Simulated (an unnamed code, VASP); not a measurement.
# Na2HgI4 at 2 levels of theory: results, times and hardware

The system is a crystal of composition Na2HgI4. A relaxation of cell and atoms at the r²SCAN+rVV10 level (7 atoms, 4×4×4 k mesh) took 3.3 min in the unnamed code, on 4 threads of an Arm Neoverse V1.

Starting cell: 7 atoms, space group I-42m, edges of 7.619 Å, angles of 120.3°, 120.3° and 89.5°, 44.49 Å³ per atom. Relaxation of cell and atoms, run with the unnamed code. Settings: plane waves to 500 eV with PAW; a 4×4×4 k mesh; no spin polarisation. r²SCAN+rVV10 took 3.3 min on 4 threads of an Arm Neoverse V1. Result: relaxed volume 40.19 Å³/atom, gap 2.25 eV.

The cell is the same as at the start above. Single point with forces and stress, run with VASP 6.6.1. Settings: plane waves to 500 eV with PAW (Hg, I, Na_pv); a 6×6×6 k mesh; no spin polarisation; PBEsol with 1 MPI rank on an AMD EPYC (Zen 5). Result: gap 2.35 eV, pressure 0.0 GPa, largest force 0.022 eV/Å.

The r²SCAN+rVV10 run was launched with `dft run input.yaml --threads 4 --pin off --max-ram 4608MiB --backend cpu --events-out ev --progress --plain --runs-dir out`.

Times are wall-clock times, each measured once on a shared host, where other jobs can slow it. The times of the unnamed code are those of a development build of December 2026. Gaps are read on the k mesh, which can miss the band edges. Results belong to these settings; their convergence is not shown here.
